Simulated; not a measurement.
# Timings for AgSn2: PBE, PBE0 and more

AgSn2 has 3 atoms, and is taken here with a charge of +1 and with spin multiplicity 3, which need not be its ground state. A run at the PBE0-D4/def2-TZVP level (140 basis functions) finished in 3.9 s, on 4 threads of an Arm Neoverse V2.

Neighbour distances: Sn–Sn 2.82 Å, Ag–Sn 2.78 Å. Single points, computed with an electronic-structure code. Settings: def2-TZVP (140 functions); unrestricted; no search from other starts; core potential. Hardware for each run: 4 threads of an Arm Neoverse V2.

| Method | Energy (hartree) | Wall time | Notes |
| --- | --- | --- | --- |
| PBE-D4 | −575.42618 | 2.5 s | started from an earlier run |
| r²SCAN-D4 | −575.61370 | 6.5 s | started from an earlier run |
| PBE0-D4 | −575.41165 | 3.9 s |  |

No ratio to PBE-D4 is drawn for r²SCAN-D4 or PBE0-D4, because of different settings or a start from an earlier run.

The PBE0-D4 run was launched with `dft run in.yaml --threads 4 --pin off --events-out ev --progress --plain --max-ram 3916MiB`.

Each time is the wall time of a single run on a shared host, where other jobs can slow it. The program was a development build of December 2026, and later builds may differ in speed. Results belong to these settings; their convergence is not shown here.
